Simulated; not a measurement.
# What PBE and HSE06 cost for Mg2SnO4

The system is a crystal of composition Mg2SnO4. A run at the HSE06 level (14 atoms, 4×4×4 k mesh) needed 1.8 min, on one NVIDIA H100 GPU and 2 threads of an AMD EPYC 7R13 (Zen 3). Every run below took under five minutes.

Cell: 14 atoms, space group Imma, edges of 6.105 Å, angles of 120.6°, 118.8° and 90.5°, 11.54 Å³ per atom. Single points with forces, stress and bands on a path, computed with an electronic-structure code. Settings: no spin polarisation. Hardware for each run: one NVIDIA H100 GPU and 2 threads of an AMD EPYC 7R13 (Zen 3).

| Method | Basis | k mesh | Gap (eV) | Pressure (GPa) | Largest force (eV/Å) | Wall time | Notes |
| --- | --- | --- | --- | --- | --- | --- | --- |
| PBE | PAW, 420 eV | 6×6×6 | 2.85 | 5.8 | 0.351 | 12 s |  |
| r²SCAN | PAW, 500 eV | 6×6×6 | 3.46 | 0.0 | 0.002 | 14 s | also fields on a grid |
| HSE06 | PAW, 420 eV | 4×4×4 | 4.48 | −0.8 | 0.157 | 1.8 min |  |
| PBE0 | PAW, 420 eV | 4×4×4 | 5.20 | −0.8 | 0.163 | 1.8 min |  |

No ratio to PBE is drawn for r²SCAN, HSE06 or PBE0, since the runs differ in settings. A busy host probably lengthened the run of r²SCAN.

Starting cell: 14 atoms, space group Imma, edges of 6.177 Å, angles of 120.6°, 118.8° and 90.5°, 11.95 Å³ per atom. Relaxation of cell and atoms, run with an electronic-structure code. Settings: plane waves to 500 eV with PAW; a 6×6×6 k mesh; no spin polarisation. r²SCAN took 33 s on one NVIDIA H100 GPU and 2 threads of an AMD EPYC 7R13 (Zen 3). Result: relaxed volume 11.54 Å³/atom, gap 3.46 eV.

Each time is the wall time of a single run on a shared host, where other jobs can slow it. Other jobs may have used the GPU too. The times of the program are those of a development build of December 2026. Gaps are read on the k mesh, which can miss the band edges. The results hold for the settings shown, and need not be converged.
